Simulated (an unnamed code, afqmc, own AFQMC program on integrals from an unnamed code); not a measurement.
What PBE and CCSDT(Q) cost for AlGeH5

AlGeH5 has 7 atoms, and is taken here as neutral and with spin multiplicity 1. A run at the CCSDT(Q)/cc-pVTZ level (147 basis functions) finished in 24 s in the unnamed code, on one NVIDIA H100 GPU and 2 threads of an AMD EPYC 7R13 (Zen 3).

Neighbour distances: Al–Ge 2.48 Å, Ge–H 1.54 Å, Al–H 1.59 Å. The geometry need not be a minimum. Single points, computed with the unnamed code.

Method          Basis                       Energy (hartree)  Correlation energy (hartree)  HOMO–LUMO gap (eV)  Wall time  Hardware                                            Notes
PBE             cc-pVTZ (147 functions)     −2321.98727       –                             3.70                1.8 s      1 × NVIDIA H100 + 2 threads, AMD EPYC 7R13 (Zen 3)
r²SCAN          cc-pVTZ (147 functions)     −2322.41621       –                             –                   1.7 s      1 × NVIDIA H100 + 2 threads, AMD EPYC 7R13 (Zen 3)
HF              def2-SVP (75 functions)     −2319.83119       –                             10.76               0.60 s     1 thread, Arm Neoverse V2
B3LYP           cc-pVTZ (147 functions)     −2322.53575       –                             –                   2.6 s      1 × NVIDIA H100 + 2 threads, AMD EPYC 7R13 (Zen 3)
PBE0            cc-pVTZ (147 functions)     −2322.07416       –                             5.51                2.6 s      1 × NVIDIA H100 + 2 threads, AMD EPYC 7R13 (Zen 3)
ωB97M-V         cc-pVTZ (147 functions)     −2322.30344       –                             9.13                4.4 s      1 × NVIDIA H100 + 2 threads, AMD EPYC 7R13 (Zen 3)
B2PLYP          cc-pVTZ (147 functions)     −2321.91843       –                             –                   2.9 s      1 × NVIDIA H100 + 2 threads, AMD EPYC 7R13 (Zen 3)  19 frozen orbitals
MP2             6-31G (52 functions)        −2320.08482       −0.30663                      –                   0.63 s     1 thread, Arm Neoverse V2                           no frozen orbitals
RPA@PBE         cc-pVTZ (147 functions)     −2320.63810       −0.45349                      –                   2.8 s      1 × NVIDIA H100 + 2 threads, AMD EPYC 7R13 (Zen 3)  19 frozen orbitals
SC-NEVPT2(8,8)  cc-pVDZ (70 functions)      −2320.30852       –                             –                   11 s       1 thread, Arm Neoverse V2                           frozen core
CCSD(T)         cc-pVTZ (147 functions)     −2320.48185       −0.25885                      –                   2.6 s      1 × NVIDIA H100 + 2 threads, AMD EPYC 7R13 (Zen 3)  19 frozen orbitals
CCSD(T)         def2-QZVPP (309 functions)  −2320.50131       −0.27077                      –                   5.5 s      1 × NVIDIA H100 + 1 thread, AMD EPYC 7R13 (Zen 3)   19 frozen orbitals
BCCD(T)         cc-pVTZ (147 functions)     −2320.48189       −0.25889                      –                   1.9 s      1 × NVIDIA H100 + 2 threads, AMD EPYC 7R13 (Zen 3)  19 frozen orbitals
CCSDT(Q)        cc-pVTZ (147 functions)     −2320.48324       −0.26025                      –                   24 s       1 × NVIDIA H100 + 2 threads, AMD EPYC 7R13 (Zen 3)  19 frozen orbitals

No ratio to PBE/cc-pVTZ is drawn for the higher levels, because of different hardware or settings or a GPU on a shared host. CCSDT(Q)/cc-pVTZ lies 1.39 millihartree below CCSD(T)/cc-pVTZ.

The geometry is the same as above. Single point, run with afqmc (an in-house AFQMC program). Settings: cc-pVDZ (70 functions); 12 correlated electrons; integrals made beforehand. AFQMC/CISD (phaseless, with the CISD trial state; statistical error 0.30 millihartree) result: energy −2320.35824 hartree.

The CCSDT(Q)/cc-pVTZ run was launched with:
    dft run in.yaml --threads 2 --pin off --events-out ev --progress --plain --max-ram 16896MiB --backend cuda --devices 0, --max-vram 18GiB

Times are wall-clock times, each measured once on a host shared with other jobs, which makes it rough. Other jobs may have used the GPU too. The times of the unnamed code are those of a development build of December 2026. Unless noted, its times include a search for a lower state from other starts. The results hold for the settings shown, and need not be converged.
